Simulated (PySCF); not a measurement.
# What LDA and PBE0 cost for C7H11P

C7H11P (SMILES C=C(C)P1CC=CC1) has 19 atoms, and is taken here as neutral and with spin multiplicity 1. An NMR calculation at the PBE0/pcSseg-1 level (198 basis functions) finished in 46 s in PySCF, on 1 thread of an AMD EPYC 7R43 (Zen 3).

Neighbour distances: C–P 1.84 to 1.87 Å, C–C 1.32 to 1.50 Å, C–H 1.08 to 1.10 Å. NMR calculations with field gradients, computed with PySCF 2.14.0 (with in-house routines). Settings: pcSseg-1 (198 functions); density fitting. Each run used 1 thread of an AMD EPYC 7R43 (Zen 3).

| Method | Mean C shielding (ppm) | Mean H shielding (ppm) | HOMO–LUMO gap (eV) | Wall time | Notes |
| --- | --- | --- | --- | --- | --- |
| LDA | 83.8 | 27.58 | 4.22 | 45 s | also a triplet excitation |
| PBE0 | 91.6 | 28.14 | 6.50 | 46 s | also fields on a grid |

No ratio is drawn from the two times, since the runs differ in settings.

Times are wall-clock times, each measured once on a host shared with other jobs, which makes it rough. Results belong to these settings; their convergence is not shown here.
